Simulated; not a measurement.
# The cost of calculations on RbBa2TaBi2

The system is a crystal of composition RbBa2TaBi2. A run at the r²SCAN level (6 atoms, 6×6×4 k mesh) needed 27 s, on 1 thread of an Intel Xeon 6975P-C (Granite Rapids). Every run below took under five minutes.

Cell: 6 atoms, space group P-3m1, edges of 5.000, 5.000 and 13.715 Å, angles of 90°, 90° and 120°, 49.50 Å³ per atom. Single points with forces and stress, run with an electronic-structure code. Settings: a 6×6×4 k mesh; no spin polarisation. Each one ran with 1 thread of an Intel Xeon 6975P-C (Granite Rapids).
- PBE (plane waves to 420 eV with PAW; also bands on a path, DOS, Bader charges and populations): 83 s; no gap, pressure 0.0 GPa, largest force 0.004 eV/Å
- r²SCAN (plane waves to 500 eV with PAW): 27 s; no gap, pressure −0.2 GPa, largest force 0.031 eV/Å

No cost ratio is given, since the runs differ in settings.

The r²SCAN run was launched with `dft run input.yaml --threads 1 --pin off --max-ram 2560MiB --backend cpu --events-out ev --progress --plain --runs-dir out`.

Times are wall-clock times, each measured once on a host shared with other jobs, which makes it rough. The program was a development build of December 2026, and later builds may differ in speed. The results hold for the settings shown, and need not be converged.
